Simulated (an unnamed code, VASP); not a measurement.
# How long does G₀W₀@PBE take for SrAlSiH?

The system is a crystal of composition SrAlSiH. A run at the G₀W₀@PBE level (4 atoms, 6×6×4 k mesh) needed 6.0 min in the unnamed code, on 2 threads of an Arm Neoverse V1.

Cell: 4 atoms, space group P3m1, edges of 4.219, 4.219 and 4.967 Å, angles of 90°, 90° and 120°, 19.14 Å³ per atom. Single points, run with the unnamed code. Settings: no spin polarisation.

| Method | Basis | k mesh | Gap (eV) | Pressure (GPa) | Largest force (eV/Å) | Correlation energy (eV/atom) | Wall time | Hardware | Notes |
| --- | --- | --- | --- | --- | --- | --- | --- | --- | --- |
| PBE | PAW, 420 eV | 12×12×6 | 0.67 | 0.4 | 0.122 | – | 9.8 s | 2 threads, Arm Neoverse V1 | also forces, stress and bands on a path |
| r²SCAN | PAW, 500 eV | 6×6×4 | 0.89 | 0.0 | 0.002 | – | 3.0 s | 2 threads, AMD EPYC 7B13 (Zen 3) | also forces and stress |
| HSE06 | PAW, 420 eV | 6×6×4 | 1.14 | −0.2 | 0.054 | – | 84 s | 2 threads, Arm Neoverse V1 | also forces, stress and bands on a path |
| PBE0 | PAW, 420 eV | 6×6×4 | 1.76 | −0.4 | 0.058 | – | 84 s | 2 threads, Arm Neoverse V1 | also forces, stress, bands on a path and fields on a grid |
| RPA@PBE | norm-conserving potentials, 980 eV | 6×6×2 | – | – | – | −6.804 | 8.1 min | 1 × NVIDIA H100 + 2 threads, AMD EPYC 7R13 (Zen 3) | response to 233 eV, extrapolated |
| G₀W₀@PBE | PAW, 420 eV | 6×6×4 | 1.15 | – | – | – | 6.0 min | 2 threads, Arm Neoverse V1 | 228 empty bands; screening to 120 eV; contour deformation |

No ratio to PBE is drawn for the higher levels, since the runs differ in hardware or settings. The 1.15 eV of G₀W₀@PBE is a quasiparticle gap; its starting point has 0.67 eV.

The starting cell is the same as above. Relaxation of cell and atoms, computed with VASP 6.6.1. Settings: plane waves to 500 eV with PAW (Al, H, Si, Sr_sv); a 6×6×4 k mesh; no spin polarisation. HSE06 result: relaxed volume 19.01 Å³/atom, gap 1.11 eV.

Starting cell: 4 atoms, space group P3m1, edges of 4.233, 4.233 and 4.938 Å, angles of 90°, 90° and 120°, 19.16 Å³ per atom. Relaxations of cell and atoms, computed with the unnamed code. Settings: a 6×6×6 k mesh; no spin polarisation. Hardware for each run: 2 threads of an Arm Neoverse V1.

| Method | Basis | Relaxed volume (Å³/atom) | Gap (eV) | Wall time | Notes |
| --- | --- | --- | --- | --- | --- |
| PBEsol | PAW, 420 eV | 18.36 | 0.46 | 18 s | also fields on a grid |
| r²SCAN | PAW, 500 eV | 19.14 | 0.89 | 28 s |  |

No ratio is drawn from the two times, since the runs differ in settings.

The G₀W₀@PBE run was launched with `dft run input.yaml --threads 2 --pin off --max-ram 2211MiB --backend cpu --events-out ev --progress --plain --runs-dir out`.

Times are wall-clock times, each measured once on a shared host, where other jobs can slow it. Other jobs may have used the GPU too. The unnamed code was a development build of December 2026, and later builds may differ in speed. Gaps are read on the k mesh, which can miss the band edges. Results belong to these settings; their convergence is not shown here.
